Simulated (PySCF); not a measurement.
# What mPW1PW91 and PBE0 cost for C5H8BFO2

C5H8BFO2 (SMILES OB(O)C1=CC(F)CC1) has 17 atoms, and is taken here as neutral and with spin multiplicity 1. An NMR calculation at the PBE0/pcSseg-1 level (193 basis functions) needed 28 s in PySCF, on 1 thread of an Arm Neoverse V1.

Neighbour distances include: C–F 1.38 Å, B–O 1.36 Å, C–C 1.34 to 1.53 Å, B–C 1.57 Å. NMR calculations, computed with PySCF 2.14.0 (with in-house routines). Settings: pcSseg-1 (193 functions); density fitting. Each one ran with 1 thread of an Arm Neoverse V1.

| Method | Mean C shielding (ppm) | Mean H shielding (ppm) | HOMO–LUMO gap (eV) | Wall time | Notes |
| --- | --- | --- | --- | --- | --- |
| PBE0 | 89.3 | 27.35 | 6.68 | 28 s | continuum solvent, methanol |
| mPW1PW91 | 88.7 | 27.70 | 6.70 | 27 s |  |

No ratio is drawn from the two times, since the runs differ in settings.

Each time is the wall time of a single run on a host shared with other jobs, which makes it rough. The results hold for the settings shown, and need not be converged.
